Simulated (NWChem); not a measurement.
# The cost of calculations on CHF2O

CHF2O (SMILES [O]C(F)F) has 5 atoms, and is taken here as neutral and with spin multiplicity 2. A run at the CCSD(T)/MIDI! level (53 basis functions) needed 41 s in NWChem, on 1 thread of an Intel Xeon Platinum 8488C (Sapphire Rapids).

Neighbour distances: C–F 1.35 Å, C–O 1.32 Å, C–H 1.11 Å. Single points, run with NWChem 7.3.0. Settings: unrestricted.
- r²SCAN (6-311+G**, 94 functions): 16 s on 1 thread of an Intel Xeon Platinum 8375C (Ice Lake); energy −313.50404 hartree, dipole 1.61 D
- HF (3-21G, 38 functions; also forces): 1.6 s on 1 thread of an AMD EPYC 9R45 (Zen 5); energy −310.44443 hartree, dipole 1.73 D
- B3LYP (6-31G*, 62 functions; Cartesian functions; also forces): 20 s on 1 thread of an AMD EPYC 9R45 (Zen 5); energy −313.52863 hartree, dipole 1.38 D
- PBE0 (6-31G*, 58 functions; also forces): 18 s on 1 thread of an AMD EPYC 9R45 (Zen 5); energy −313.22106 hartree, dipole 1.39 D
- CCSD(T) (MIDI!, 53 functions; 4 frozen orbitals): 41 s on 1 thread of an Intel Xeon Platinum 8488C (Sapphire Rapids); energy −311.02300 hartree, correlation energy −0.61464 hartree

No ratio to r²SCAN/6-311+G** is drawn for B3LYP/6-31G*, PBE0/6-31G* or CCSD(T)/MIDI!, since the runs differ in hardware and settings.

The CCSD(T)/MIDI! run was launched with `nwchem work.nw > work.out`.

Each time is the wall time of a single run on a host shared with other jobs, which makes it rough. The results hold for the settings shown, and need not be converged.
